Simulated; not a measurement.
# The cost of calculations on CH4O2SSi

CH4O2SSi (SMILES O=CS[SiH2]O) has 9 atoms, and is taken here as neutral and with spin multiplicity 1. A run at the CCSD(T)/def2-TZVPP level (233 basis functions) finished in 2.8 min, on 4 threads of an Arm Neoverse N1. Every run below took under five minutes.

Neighbour distances include: Si–S 2.18 Å, C–S 1.76 Å, Si–O 1.63 Å, C–O 1.20 Å. Single points, computed with an electronic-structure code. Hardware for each run: 4 threads of an Arm Neoverse N1.

| Method | Basis | Energy (hartree) | Correlation energy (hartree) | HOMO–LUMO gap (eV) | Dipole (D) | Wall time | Notes |
| --- | --- | --- | --- | --- | --- | --- | --- |
| PBE-D4 | def2-TZVPP (233 functions) | −878.30305 | – | 4.21 | 1.02 | 3.7 s | also forces |
| r²SCAN-D4 | def2-TZVPP (233 functions) | −878.67678 | – | 4.72 | 1.08 | 7.5 s | also forces |
| B3LYP-D4 | def2-TZVPP (233 functions) | −878.87376 | – | 6.24 | 1.19 | 7.0 s | also forces |
| PBE0-D4 | def2-TZVPP (233 functions) | −878.35871 | – | 6.71 | – | 4.6 s |  |
| ωB97X-V | def2-TZVPP (233 functions) | −878.65005 | – | 11.30 | – | 12 s |  |
| B2PLYP | def2-TZVPP (233 functions) | −878.44572 | – | – | – | 8.0 s | 13 frozen orbitals |
| MP2 | def2-QZVPP (431 functions) | −877.59117 | −0.99808 | – | – | 28 s | 13 frozen orbitals |
| CCSD(T) | def2-TZVPP (233 functions) | −877.56161 | −0.99771 | – | – | 2.8 min | 13 frozen orbitals |

On like hardware and at like settings, r²SCAN-D4/def2-TZVPP took about 2.1 times as long as PBE-D4/def2-TZVPP, and B3LYP-D4/def2-TZVPP about 1.9 times. No ratio to PBE-D4/def2-TZVPP is drawn for the other higher levels, since the runs differ in settings.

The CCSD(T)/def2-TZVPP run was launched with `dft run in.yaml --threads 4 --pin off --events-out ev --progress --plain --max-ram 10444MiB`.

Times are wall-clock times, each measured once on a host shared with other jobs, which makes it rough. The times of the program are those of a development build of December 2026. Unless noted, its times include a search for a lower state from other starts. The results hold for the settings shown, and need not be converged.
